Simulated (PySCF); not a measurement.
# How long does B3LYP take for C4H14P2Si2?

C4H14P2Si2 (SMILES CC(C)(C)[SiH]1P[SiH2]P1) has 22 atoms, and is taken here as neutral and with spin multiplicity 1. An NMR calculation at the B3LYP/pcSseg-1 level (234 basis functions) took 87 s in PySCF, on 1 thread of an Arm Neoverse N1.

Neighbour distances include: Si–P 2.28 to 2.29 Å, Si–C 1.91 Å, C–C 1.53 Å, P–H 1.43 Å. NMR calculations, run with PySCF 2.14.0 (with in-house routines). Settings: pcSseg-1 (234 functions); density fitting. Each one ran with 1 thread of an Arm Neoverse N1.

| Method | Mean C shielding (ppm) | Mean H shielding (ppm) | HOMO–LUMO gap (eV) | Wall time | Notes |
| --- | --- | --- | --- | --- | --- |
| B3LYP | 154.5 | 29.36 | 5.79 | 87 s |  |
| PBE0 | 161.0 | 29.14 | 6.27 | 93 s | continuum solvent, acetonitrile |

No ratio is drawn from the two times, since the runs differ in settings.

Times are wall-clock times, each measured once on a host shared with other jobs, which makes it rough. The results hold for the settings shown, and need not be converged.
